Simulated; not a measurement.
# C5H6OS2 at 3 levels of theory: results, times and hardware

C5H6OS2 (SMILES O=C1CCSC(=S)C1) has 14 atoms, and is taken here as neutral and with spin multiplicity 1. A run at the CCSD(T)/def2-SVP level (150 basis functions) finished in 44 s, on 4 threads of an Arm Neoverse V1. Every run below took under a minute.

Neighbour distances: C–S 1.64 to 1.84 Å, C–O 1.22 Å, C–C 1.51 to 1.54 Å, C–H 1.10 to 1.12 Å. Single points, run with an electronic-structure code. Each run used 4 threads of an Arm Neoverse V1.

| Method | Basis | Energy (hartree) | Correlation energy (hartree) | Wall time | Notes |
| --- | --- | --- | --- | --- | --- |
| MP2 | def2-TZVPP (354 functions) | −1064.24687 | −1.38663 | 20 s | 16 frozen orbitals |
| CCSD(T) | def2-SVP (150 functions) | −1063.49586 | −1.21866 | 44 s | 16 frozen orbitals |

No cost ratio is given, since the runs differ in settings.

Another geometry was used too. Neighbour distances: C–S 1.63 to 1.83 Å, C–O 1.20 Å, C–C 1.49 to 1.52 Å, C–H 1.09 to 1.10 Å. Single point, run with an electronic-structure code. Settings: def2-SVP (150 functions); no search from other starts. r²SCAN-D4 took 2.3 s on 4 threads of an Arm Neoverse V1. Result: energy −1065.09488 hartree.

The CCSD(T)/def2-SVP run was launched with `dft run input.yaml --threads 4 --pin off --max-ram 7830MiB --events-out events.jsonl --progress --plain --runs-dir runs`.

Each time is the wall time of a single run on a shared host, where other jobs can slow it. The times of the program are those of a development build of December 2026. Unless noted, its times include a search for a lower state from other starts. The results hold for the settings shown, and need not be converged.
